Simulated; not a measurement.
# How long does HSE06 take for NaInTe2?

The system is a crystal of composition NaInTe2. A run at the HSE06 level (8 atoms, 4×4×4 k mesh) finished in 1.7 min, on one NVIDIA H100 GPU and 2 threads of an AMD EPYC 7R13 (Zen 3).

Cell: 8 atoms, space group I4_1/amd, edges of 7.611 Å, angles of 131.1°, 131.1° and 71.6°, 30.62 Å³ per atom. Single points with forces, stress and bands on a path, computed with an electronic-structure code. Settings: no spin polarisation.

| Method | Basis | k mesh | Gap (eV) | Pressure (GPa) | Largest force (eV/Å) | Wall time | Hardware | Notes |
| --- | --- | --- | --- | --- | --- | --- | --- | --- |
| PBE | PAW, 420 eV | 6×6×6 | 0.23 | 1.0 | 0.090 | 22 s | 2 threads, AMD EPYC 7R13 (Zen 3) | also fields on a grid |
| r²SCAN | PAW, 500 eV | 6×6×6 | 0.48 | 0.0 | 0.001 | 23 s | 2 threads, AMD EPYC 7R13 (Zen 3) |  |
| HSE06 | PAW, 420 eV | 4×4×4 | 0.78 | −0.3 | 0.149 | 1.7 min | 1 × NVIDIA H100 + 2 threads, AMD EPYC 7R13 (Zen 3) |  |
| PBE0 | PAW, 420 eV | 4×4×4 | 1.40 | −0.4 | 0.173 | 1.7 min | 1 × NVIDIA H100 + 2 threads, AMD EPYC 7R13 (Zen 3) |  |

No ratio to PBE is drawn for r²SCAN, HSE06 or PBE0, since the runs differ in hardware or settings.

Starting cell: 8 atoms, space group I4_1/amd, edges of 7.709 Å, angles of 131.4°, 131.4° and 71.1°, 31.51 Å³ per atom. Relaxation of cell and atoms, computed with an electronic-structure code. Settings: plane waves to 500 eV with PAW; a 6×6×6 k mesh; no spin polarisation. r²SCAN took 1.7 min on 2 threads of an AMD EPYC 7R13 (Zen 3). Result: relaxed volume 30.62 Å³/atom, gap 0.48 eV.

The r²SCAN (relaxation) run was launched with `dft run input.yaml --threads 2 --pin off --max-ram 18432MiB --backend cpu --events-out ev --progress --plain --runs-dir out`.

Times are wall-clock times, each measured once on a shared host, where other jobs can slow it. Other jobs may have used the GPU too. The program was a development build of December 2026, and later builds may differ in speed. Gaps are read on the k mesh, which can miss the band edges. The results hold for the settings shown, and need not be converged.
